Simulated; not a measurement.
Timings for SnGeP6: PBE and r²SCAN

The system is a crystal of composition SnGeP6. A run at the r²SCAN level (8 atoms, 6×6×6 k mesh) finished in 38 s, on 1 thread of an Intel Xeon Platinum 8259CL (Cascade Lake). Every run below took under a minute.

Cell: 8 atoms, space group R3m, edges of 5.465 Å, angles of 83.7°, 20.05 Å³ per atom. Single points with forces and stress, run with an electronic-structure code. Settings: a 6×6×6 k mesh; no spin polarisation. Each run used 1 thread of an Intel Xeon Platinum 8259CL (Cascade Lake).

Method  Basis        Gap (eV)  Pressure (GPa)  Largest force (eV/Å)  Wall time
PBE     PAW, 420 eV  none      0.0             0.004                 20 s
r²SCAN  PAW, 500 eV  none      −1.5            0.246                 38 s

No cost ratio is given, since the runs differ in settings.

The r²SCAN run was launched with:
    dft run input.yaml --threads 1 --pin off --max-ram 2560MiB --backend cpu --events-out ev --progress --plain --runs-dir out

Times are wall-clock times, each measured once on a shared host, where other jobs can slow it. The program was a development build of December 2026, and later builds may differ in speed. The results hold for the settings shown, and need not be converged.
